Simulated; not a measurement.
# ZrZn31Se32 at 2 levels of theory: results, times and hardware

The system is a supercell of composition ZrZn31Se32 with a charge of +1 per cell. A run at the HSE06 level (64 atoms, 1×1×1 shifted k mesh) finished in 91 s, on one NVIDIA GB200 GPU and 8 threads of an Arm Neoverse V2.

Cell: 64 atoms, edges of 11.267 Å, angles of 90°, 22.35 Å³ per atom. Single point with forces, populations and analysis of states, run with an electronic-structure code. Settings: plane waves to 420 eV with PAW; a 1×1×1 shifted k mesh; spin-polarised; symmetry off. HSE06 took 91 s on one NVIDIA GB200 GPU and 8 threads of an Arm Neoverse V2. Result: largest force 0.078 eV/Å.

At one k point in this cell, the results of HSE06 may be off.

Starting cell: 64 atoms, edges of 11.267 Å, angles of 90°, 22.35 Å³ per atom. Its atoms' positions may differ from those above. Relaxation of the atoms, run with an electronic-structure code. Further output: populations. Settings: plane waves to 420 eV with PAW; a 1×1×1 shifted k mesh; spin-polarised; symmetry off. PBEsol took 11 s on one NVIDIA GB200 GPU and 8 threads of an Arm Neoverse V2. Result: gap 0.09 eV, net moment 1.00 μB.

The HSE06 run was launched with `dft run in.yaml --threads 8 --pin off --max-ram 118750MiB --runs-dir r --events-out ev --progress --plain --backend cuda --devices 0, --max-vram 170GiB`.

Each time is the wall time of a single run on a shared host, where other jobs can slow it. Other jobs may have used the GPU too. The program was a development build of December 2026, and later builds may differ in speed. With spin, its times can include a search for a lower state. Gaps lie between the cell's highest filled and lowest empty level on the k mesh. The results hold for the settings shown, and need not be converged.
